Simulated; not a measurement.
# How long does CCSD(T) take for C5H10NS?

C5H10NS (SMILES C[N+]#CCCSC) has 17 atoms, and is taken here with a charge of +1 and with spin multiplicity 1. A run at the CCSD(T)/def2-SVP level (152 basis functions) finished in 39 s, on 4 threads of an Arm Neoverse V1.

Neighbour distances: C–S 1.82 Å, C–N 1.15 to 1.43 Å, C–C 1.45 to 1.55 Å, C–H 1.10 to 1.11 Å. Single points, run with an electronic-structure code. Hardware for each run: 4 threads of an Arm Neoverse V1.
- MP2 (def2-TZVPP, 368 functions; 11 frozen orbitals): 11 s; energy −648.19130 hartree, correlation energy −1.19645 hartree
- CCSD(T) (def2-SVP, 152 functions; 11 frozen orbitals): 39 s; energy −647.65977 hartree, correlation energy −1.08286 hartree

No ratio is drawn from the two times, since the runs differ in settings.

Another geometry was used too. Neighbour distances: C–S 1.81 to 1.83 Å, C–N 1.15 to 1.37 Å, C–C 1.41 to 1.55 Å, C–H 1.09 to 1.10 Å. Single point, run with an electronic-structure code. Settings: def2-SVP (152 functions); no search from other starts. r²SCAN-D4 took 2.2 s on 4 threads of an Arm Neoverse V1. Result: energy −648.71978 hartree.

The CCSD(T)/def2-SVP run was launched with `dft run input.yaml --threads 4 --pin off --max-ram 7830MiB --events-out events.jsonl --progress --plain --runs-dir runs`.

Each time is the wall time of a single run on a host shared with other jobs, which makes it rough. The program was a development build of December 2026, and later builds may differ in speed. Unless noted, its times include a search for a lower state from other starts. Results belong to these settings; their convergence is not shown here.
